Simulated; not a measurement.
# What PBE and HSE06 cost for Ga48AsN47

The system is a supercell of composition Ga48AsN47 with a charge of −1 per cell. A run at the HSE06 level (96 atoms, 1×1×1 shifted k mesh) finished in 83 s, on one NVIDIA H100 GPU and 4 threads of an AMD EPYC 7R13 (Zen 3), building on an earlier run.

Cell: 96 atoms, edges of 11.150, 11.150 and 10.487 Å, angles of 90°, 90° and 120°, 11.76 Å³ per atom. Single points with forces, computed with an electronic-structure code. Settings: spin-polarised; total moment held. Each run used one NVIDIA H100 GPU and 4 threads of an AMD EPYC 7R13 (Zen 3).

| Method | Basis | k mesh | Gap (eV) | Largest force (eV/Å) | Net moment (μB) | Wall time | Notes |
| --- | --- | --- | --- | --- | --- | --- | --- |
| PBE | PAW (an earlier set), 420 eV | 2×2×2 shifted | none | 0.023 | 1.00 | 33 s | started from an earlier run; also populations, field gradients and analysis of states |
| r²SCAN | PAW (an earlier set), 500 eV | 1×1×1 shifted | 0.05 | 0.081 | 1.00 | 5.2 s |  |
| HSE06 | PAW (an earlier set), 420 eV | 1×1×1 shifted | 0.25 | 0.072 | 1.00 | 83 s | started from an earlier run; also populations, field gradients and analysis of states |

No ratio to PBE is drawn for r²SCAN or HSE06, since the runs differ in settings. At one k point in this cell, the results of HSE06 may be off.

Each time is the wall time of a single run on a host shared with other jobs, which makes it rough. Other jobs may have used the GPU too. The times of the program are those of a development build of December 2026. With spin, its times can include a search for a lower state. Gaps lie between the cell's highest filled and lowest empty level on the k mesh. The results hold for the settings shown, and need not be converged.
